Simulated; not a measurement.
# CH5FOSSi2 at 2 levels of theory: results, times and hardware

CH5FOSSi2 has 11 atoms, and is taken here with a charge of +1 and with spin multiplicity 2. A run at the LC-ωPBE/def2-TZVPP level (289 basis functions) finished in 11 s, on 4 threads of an Arm Neoverse V1.

Neighbour distances include: Si–Si 2.35 Å, Si–F 1.60 Å, Si–O 1.67 Å, C–S 1.60 Å. Single points, computed with an electronic-structure code. Hardware for each run: 4 threads of an Arm Neoverse V1.
- PBEsol-D3(BJ)-ATM (aug-pcseg-2, 403 functions; unrestricted; also forces): 43 s; energy −1190.14643 hartree
- LC-ωPBE (def2-TZVPP, 289 functions; restricted open-shell): 11 s; energy −1192.79181 hartree

No ratio is drawn from the two times, since the runs differ in settings.

The LC-ωPBE/def2-TZVPP run was launched with `dft run in.yaml --threads 4 --pin off --events-out ev --progress --plain --max-ram 10444MiB`.

Each time is the wall time of a single run on a host shared with other jobs, which makes it rough. The program was a development build of December 2026, and later builds may differ in speed. Unless noted, its times include a search for a lower state from other starts. The results hold for the settings shown, and need not be converged.
